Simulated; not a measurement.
Timings for Y2Sc: PBE and r²SCAN

The system is a crystal of composition Y2Sc. A run at the r²SCAN level (6 atoms, 12×12×2 k mesh) finished in 30 s, on 1 thread of an Arm Neoverse V2. Every run below took under five minutes.

Cell: 6 atoms, space group P6_3/mmc, edges of 3.548, 3.548 and 16.507 Å, angles of 90°, 90° and 120°, 29.99 Å³ per atom. Single points with forces and stress, run with an electronic-structure code. Settings: a 12×12×2 k mesh; no spin polarisation. Each run used 1 thread of an Arm Neoverse V2.

Method  Basis        Gap (eV)  Pressure (GPa)  Largest force (eV/Å)  Wall time  Notes
PBE     PAW, 420 eV  none      0.0             0.001                 86 s       also bands on a path, DOS, Bader charges, populations and fields on a grid
r²SCAN  PAW, 500 eV  none      0.7             0.016                 30 s

No ratio is drawn from the two times, since the runs differ in settings.

The r²SCAN run was launched with:
    dft run input.yaml --threads 1 --pin off --max-ram 2560MiB --backend cpu --events-out ev --progress --plain --runs-dir out

Each time is the wall time of a single run on a shared host, where other jobs can slow it. The program was a development build of December 2026, and later builds may differ in speed. Results belong to these settings; their convergence is not shown here.
